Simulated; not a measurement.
# LiAlTe2 at 5 levels of theory: results, times and hardware

The system is a crystal of composition LiAlTe2. A run at the G₀W₀@PBE level (4 atoms, 4×4×4 k mesh) finished in 7.7 min, on 2 threads of an Arm Neoverse V1.

Cell: 4 atoms, space group R-3m, edges of 7.353 Å, angles of 31.8°, 24.58 Å³ per atom. Single points, computed with an electronic-structure code. Settings: no spin polarisation.
- r²SCAN (plane waves to 500 eV with PAW; 6×6×6 mesh; also forces and stress): 5.1 s on 4 threads of an Arm Neoverse V1; gap 0.54 eV, pressure 0.0 GPa, largest force 0.001 eV/Å
- HSE06 (plane waves to 420 eV with PAW; 4×4×4 mesh; also forces and stress): 23 s on 4 threads of an Arm Neoverse V1; gap 0.87 eV, pressure −0.6 GPa, largest force 0.153 eV/Å
- G₀W₀@HSE06 (plane waves to 420 eV with PAW; 4×4×4 mesh; 369 empty bands; screening to 140 eV; contour deformation): 14 min on 2 threads of an Arm Neoverse V1; gap 1.24 eV
- G₀W₀@LDA (plane waves to 420 eV with PAW; 4×4×4 mesh; 369 empty bands; screening to 140 eV; contour deformation): 7.3 min on 2 threads of an Arm Neoverse V1; gap 0.91 eV
- G₀W₀@PBE (plane waves to 420 eV with PAW; 4×4×4 mesh; 369 empty bands; screening to 140 eV; contour deformation): 7.7 min on 2 threads of an Arm Neoverse V1; gap 0.97 eV

No ratio to r²SCAN is drawn for the higher levels, since the runs differ in hardware or settings. The 1.24 eV of G₀W₀@HSE06 is a quasiparticle gap; its starting point has 0.87 eV.

The G₀W₀@PBE run was launched with `dft run input.yaml --threads 2 --pin off --max-ram 3686MiB --backend cpu --events-out ev --progress --plain --runs-dir out`.

Each time is the wall time of a single run on a shared host, where other jobs can slow it. The program was a development build of December 2026, and later builds may differ in speed. Gaps are read on the k mesh, which can miss the band edges. The results hold for the settings shown, and need not be converged.
